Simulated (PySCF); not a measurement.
# C4H9P2 at 2 levels of theory: results, times and hardware

C4H9P2 (SMILES C=C[P-]P(C)C) has 15 atoms, and is taken here with a charge of −1 and with spin multiplicity 1. An NMR calculation at the PBE0/pcSseg-1 level (161 basis functions) finished in 24 s in PySCF, on 1 thread of an Intel Xeon 6975P-C (Granite Rapids). Every run below took under a minute.

Neighbour distances: P–P 2.23 Å, C–P 1.79 to 1.97 Å, C–C 1.37 Å, C–H 1.06 to 1.32 Å. TDDFT calculation with polarisability and fields on a grid, run with PySCF 2.14.0 (with in-house routines). Settings: def2-SVPD (200 functions); density fitting. CAM-B3LYP (5 singlets and 2 triplets) took 31 s on 1 thread of an Intel Xeon 6975P-C (Granite Rapids). Result: lowest singlet excitation 2.89 eV, HOMO–LUMO gap 5.61 eV.

The geometry is the same as above. NMR calculation with field gradients, a triplet excitation and fields on a grid, computed with PySCF 2.14.0 (with in-house routines). Settings: pcSseg-1 (161 functions); density fitting. PBE0 took 24 s on 1 thread of an Intel Xeon 6975P-C (Granite Rapids). Result: mean C shielding 96.0 ppm, mean H shielding 28.13 ppm, HOMO–LUMO gap 4.18 eV.

Times are wall-clock times, each measured once on a shared host, where other jobs can slow it. The results hold for the settings shown, and need not be converged.
